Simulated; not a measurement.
# What r²SCAN and CCSD(T) cost for C2H4Zn

C2H4Zn (SMILES C[CH+][Zn]) has 7 atoms, and is taken here with a charge of +1 and with spin multiplicity 2. A run at the CCSD(T)/def2-SVP level (79 basis functions) took 35 s, on 1 thread of an Arm Neoverse V1. Every run below took under a minute.

Neighbour distances: Zn–C 1.95 Å, C–C 1.46 Å, C–H 1.10 to 1.11 Å. Single points, computed with an electronic-structure code. Settings: unrestricted. Hardware for each run: 1 thread of an Arm Neoverse V1.

| Method | Basis | Energy (hartree) | Correlation energy (hartree) | Wall time | Notes |
| --- | --- | --- | --- | --- | --- |
| PBE0 | def2-TZVPD (161 functions) | −1857.32314 | – | 16 s | also forces |
| MP2 | def2-TZVPP (182 functions) | −1856.67968 | −1.11742 | 39 s | 7 frozen orbitals |
| CCSD(T) | def2-SVP (79 functions) | −1855.86696 | −0.63357 | 35 s | 7 frozen orbitals |

No ratio to PBE0/def2-TZVPD is drawn for MP2/def2-TZVPP or CCSD(T)/def2-SVP, since the runs differ in settings. ⟨S²⟩ of the unrestricted determinant reaches 0.96, against 0.75 for a pure spin state.

Another geometry was used too. Neighbour distances: Zn–C 2.04 Å, C–C 1.42 Å, C–H 1.09 to 1.11 Å. Single point, run with an electronic-structure code. Settings: def2-SVP (79 functions); unrestricted; no search from other starts. r²SCAN-D4 took 4.5 s on 1 thread of an Arm Neoverse V1. Result: energy −1857.26211 hartree.

The CCSD(T)/def2-SVP run was launched with `dft run input.yaml --threads 1 --pin off --max-ram 2610MiB --events-out events.jsonl --progress --plain --runs-dir runs`.

Times are wall-clock times, each measured once on a shared host, where other jobs can slow it. The times of the program are those of a development build of December 2026. Unless noted, its times include a search for a lower state from other starts. Results belong to these settings; their convergence is not shown here.
